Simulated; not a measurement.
# Ni2H2 at 11 levels of theory: results, times and hardware

Ni2H2 has 4 atoms, and is taken here with a charge of −1 and with spin multiplicity 4, which need not be its ground state. A run at the CCSD(T)/def2-TZVPD level (114 basis functions) finished in 95 s, on 4 threads of an Arm Neoverse V1, building on an earlier run. Every run below took under five minutes.

Neighbour distances: Ni–Ni 2.24 Å, Ni–H 1.54 to 1.70 Å. Single points, run with an electronic-structure code. Settings: unrestricted. Each one ran with 4 threads of an Arm Neoverse V1.

| Method | Basis | Energy (hartree) | Correlation energy (hartree) | Wall time | Notes |
| --- | --- | --- | --- | --- | --- |
| LDA | def2-TZVPD (114 functions) | −3012.56772 | – | 2.2 s | no search from other starts; started from an earlier run |
| PBE-D4 | def2-TZVPD (114 functions) | −3017.41778 | – | 3.7 s | no search from other starts; started from an earlier run |
| B97M-V | def2-TZVPD (114 functions) | −3017.23214 | – | 20 s | no search from other starts; started from an earlier run |
| r²SCAN-D4 | def2-TZVPD (114 functions) | −3017.84814 | – | 11 s | no search from other starts; started from an earlier run |
| HF | STO-3G (38 functions) | −2981.46675 | – | 0.70 s | no search from other starts |
| LC-ωPBE | def2-TZVPD (114 functions) | −3017.44968 | – | 19 s | no search from other starts; started from an earlier run |
| PBE0-D4 | def2-TZVPD (114 functions) | −3017.37451 | – | 15 s | started from an earlier run |
| ωB97M-V | def2-TZVPD (114 functions) | −3017.66826 | – | 34 s | no search from other starts; started from an earlier run |
| PBE-QIDH | def2-TZVPD (114 functions) | −3016.99690 | – | 50 s | 10 frozen orbitals; no search from other starts; started from an earlier run |
| RPA@PBE | def2-TZVPD (114 functions) | −3016.37166 | −1.89670 | 3.3 s | 10 frozen orbitals; no search from other starts; started from an earlier run |
| CCSD(T) | def2-TZVPD (114 functions) | −3015.96966 | −1.21337 | 95 s | 10 frozen orbitals; no search from other starts; started from an earlier run |

No ratio to PBE-D4/def2-TZVPD is drawn for the higher levels, because of different settings or a start from an earlier run. The highest filled level lies above zero in at least one run, where the extra charge is then held only by the finite basis. ⟨S²⟩ of the unrestricted determinant reaches 6.43, against 3.75 for a pure spin state. The T1 diagnostic reaches 0.086, so coupled cluster is less dependable here than usual.

The CCSD(T)/def2-TZVPD run was launched with `dft run in.yaml --threads 4 --pin off --events-out ev --progress --plain --max-ram 3916MiB`.

Each time is the wall time of a single run on a host shared with other jobs, which makes it rough. The program was a development build of December 2026, and later builds may differ in speed. Unless noted, its times include a search for a lower state from other starts. Results belong to these settings; their convergence is not shown here.
